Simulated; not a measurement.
# What PBE and CCSD(T) cost for Ge2Si7H13F

Ge2Si7H13F has 23 atoms, and is taken here as neutral and with spin multiplicity 1. A run at the CCSD(T)/def2-TZVP level (410 basis functions) took 59 s, on one NVIDIA H100 GPU and 5 threads of an AMD EPYC 7R13 (Zen 3). Every run below took under five minutes.

Neighbour distances include: Ge–Ge 2.42 Å, Ge–Si 2.38 to 2.43 Å, Si–Si 2.36 Å, Si–H 1.49 to 1.50 Å. No bond of normal length joins Ge2Si7H12 and HF, which come within 2.38 Å. Single points, run with an electronic-structure code. Each one ran with one NVIDIA H100 GPU and 5 threads of an AMD EPYC 7R13 (Zen 3).

| Method | Basis | Energy (hartree) | Dipole (D) | Wall time | Notes |
| --- | --- | --- | --- | --- | --- |
| LDA | def2-TZVPP | −6273.18898 | 1.33 | 10 s | also forces |
| PBE-D4 | def2-TZVPP | −6286.56710 | 1.42 | 11 s | also forces |
| B97M-V | def2-TZVPP | −6286.96787 | 1.70 | 12 s | also forces |
| r²SCAN-D4 | def2-TZVPP | −6288.06748 | 1.64 | 12 s | also forces |
| B3LYP-D4 | def2-TZVPP | −6288.58288 | 1.60 | 13 s | also forces |
| PBE0-D4 | def2-TZVPP | −6286.86905 | 1.64 | 17 s | also forces |
| ωB97M-V | def2-TZVPP | −6287.85631 | 1.85 | 22 s | also forces |
| B2PLYP | def2-TZVPP | −6286.62944 | – | 26 s |  |
| MP2 | def2-TZVPP | −6282.02448 | – | 11 s |  |
| CCSD(T) | def2-TZVP (410 functions) | −6282.16024 | – | 59 s |  |

No ratio to PBE-D4/def2-TZVPP is drawn for the higher levels, because of different settings or a GPU on a shared host. A busy host probably lengthened the runs of PBE-D4/def2-TZVPP, PBE0-D4/def2-TZVPP and B2PLYP/def2-TZVPP.

Each time is the wall time of a single run on a host shared with other jobs, which makes it rough. Other jobs may have used the GPU too. The times of the program are those of a development build of December 2026. Unless noted, its times include a search for a lower state from other starts. The results hold for the settings shown, and need not be converged.
